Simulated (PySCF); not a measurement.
# How long does PBE0 take for C3H9FSi2?

C3H9FSi2 has 15 atoms, and is taken here as neutral and with spin multiplicity 1. An NMR calculation at the PBE0/pcSseg-1 level (161 basis functions) finished in 29 s in PySCF, on 1 thread of an Arm Neoverse V1.

Neighbour distances include: Si–Si 2.76 Å, Si–C 1.92 Å, C–F 1.38 Å, Si–H 1.46 to 1.47 Å. NMR calculations with field gradients, computed with PySCF 2.14.0 (with in-house routines). Settings: density fitting. Each one ran with 1 thread of an Arm Neoverse V1.
- B3LYP (pcseg-1, 137 functions; continuum solvent, cyclohexane): 16 s; mean C shielding 165.5 ppm, mean H shielding 28.86 ppm, HOMO–LUMO gap 7.24 eV
- PBE0 (pcSseg-1, 161 functions; also fields on a grid): 29 s; mean C shielding 162.2 ppm, mean H shielding 28.66 ppm, HOMO–LUMO gap 7.75 eV

No ratio is drawn from the two times, since the runs differ in settings.

Times are wall-clock times, each measured once on a shared host, where other jobs can slow it. The results hold for the settings shown, and need not be converged.
